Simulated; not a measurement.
Timings for Ni2Cu3: PBE and r²SCAN

The system is a crystal of composition Ni2Cu3. A run at the r²SCAN level (10 atoms, 18×18×2 k mesh) finished in 2.1 min, on 4 threads of an Arm Neoverse V1.

Cell: 10 atoms, space group P6_3/mmc, edges of 2.518, 2.518 and 20.859 Å, angles of 90°, 90° and 120°, 11.45 Å³ per atom. Single points with forces and stress, run with an electronic-structure code. Settings: no spin polarisation. Each one ran with 4 threads of an Arm Neoverse V1.

Method  Basis        k mesh   Gap (eV)  Pressure (GPa)  Largest force (eV/Å)  Wall time  Notes
PBE     PAW, 420 eV  12×12×1  none      0.0             0.006                 5.2 s
r²SCAN  PAW, 500 eV  18×18×2  none      −7.3            0.026                 2.1 min    also bands on a path, DOS, Bader charges, populations and fields on a grid

No cost ratio is given, since the runs differ in settings.

The r²SCAN run was launched with:
    dft run input.yaml --threads 4 --pin off --max-ram 8192MiB --backend cpu --events-out ev --progress --plain --runs-dir out

Each time is the wall time of a single run on a host shared with other jobs, which makes it rough. The times of the program are those of a development build of December 2026. Results belong to these settings; their convergence is not shown here.
